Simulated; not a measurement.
# The cost of calculations on W2H3

W2H3 has 5 atoms, and is taken here as neutral and with spin multiplicity 2. A run at the CCSD(T)/def2-TZVPP level (154 basis functions) finished in 3.0 min, on 4 threads of an Arm Neoverse V2, building on an earlier run. Every run below took under five minutes.

Neighbour distances: W–W 2.18 Å, W–H 1.71 to 1.72 Å. Single points, computed with an electronic-structure code. Settings: unrestricted; no search from other starts; core potential. Each one ran with 4 threads of an Arm Neoverse V2.

| Method | Basis | Energy (hartree) | Correlation energy (hartree) | Dipole (D) | Wall time | Notes |
| --- | --- | --- | --- | --- | --- | --- |
| PBE-D4 | def2-TZVP (98 functions) | −135.92691 | – | – | 1.7 s | started from an earlier run |
| revPBE-D4 | def2-TZVP (98 functions) | −136.01191 | – | – | 1.9 s | started from an earlier run |
| r²SCAN-D4 | def2-TZVP (98 functions) | −135.90540 | – | – | 4.1 s | started from an earlier run |
| HF | def2-mTZVP (81 functions) | −134.30774 | – | 2.02 | 0.75 s | also forces |
| B3LYP-D4 | def2-TZVP (98 functions) | −135.88770 | – | – | 2.0 s | started from an earlier run |
| CAM-B3LYP-D4 | def2-TZVP (98 functions) | −135.69509 | – | – | 2.4 s | started from an earlier run |
| ωB97M-V | def2-TZVP (98 functions) | −135.59450 | – | 1.64 | 8.5 s | started from an earlier run; also forces |
| MP2 | def2-TZVP (98 functions) | −135.05543 | −0.68680 | – | 0.80 s | no frozen orbitals; started from an earlier run |
| RPA@PBE | def2-TZVP (98 functions) | −135.38293 | −1.13564 | – | 2.8 s | no frozen orbitals; started from an earlier run |
| CCSD(T) | def2-TZVPD (113 functions) | −135.12507 | −0.75535 | – | 57 s | no frozen orbitals; started from an earlier run |
| CCSD(T) | def2-TZVPP (154 functions) | −135.30144 | −0.92759 | – | 3.0 min | no frozen orbitals; started from an earlier run |

No ratio to PBE-D4/def2-TZVP is drawn for the higher levels, because of different settings or a start from an earlier run. ⟨S²⟩ of the unrestricted determinant reaches 3.17, against 0.75 for a pure spin state. The T1 diagnostic reaches 0.079, so coupled cluster is less dependable here than usual.

The CCSD(T)/def2-TZVPP run was launched with `dft run in.yaml --threads 4 --pin off --events-out ev --progress --plain --max-ram 3916MiB`.

Each time is the wall time of a single run on a host shared with other jobs, which makes it rough. The times of the program are those of a development build of December 2026. The results hold for the settings shown, and need not be converged.
